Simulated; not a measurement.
The cost of calculations on C2H8MoN2O

C2H8MoN2O has 14 atoms, and is taken here with a charge of +1 and with spin multiplicity 2. A run at the PBE0/def2-SVPD level (201 basis functions) needed 82 s, on 2 threads of an Intel Xeon at 2.5 GHz (Skylake/Cascade Lake). Every run below took under five minutes.

Neighbour distances include: Mo–O 1.86 Å, Mo–N 1.72 Å, Mo–C 2.11 Å, C–O 1.39 Å. Single point, computed with an electronic-structure code. Settings: def2-SVPD (201 functions); unrestricted; core potential. PBE0 took 82 s on 2 threads of an Intel Xeon at 2.5 GHz (Skylake/Cascade Lake). Result: energy −333.16322 hartree.

Another geometry was used too. Neighbour distances include: Mo–O 1.87 Å, Mo–N 1.73 Å, Mo–C 2.11 Å, C–O 1.40 Å. Single point, run with an electronic-structure code. Settings: def2-mTZVP (157 functions); restricted open-shell; core potential. wPBEh took 18 s on 4 threads of an Arm Neoverse V2. Result: energy −333.44499 hartree.

The PBE0/def2-SVPD run was launched with:
    dft run input.yaml --threads 2 --pin off --max-ram 6090MiB --events-out events.jsonl --progress --plain --runs-dir runs

Each time is the wall time of a single run on a shared host, where other jobs can slow it. The program was a development build of December 2026, and later builds may differ in speed. Unless noted, its times include a search for a lower state from other starts. The results hold for the settings shown, and need not be converged.
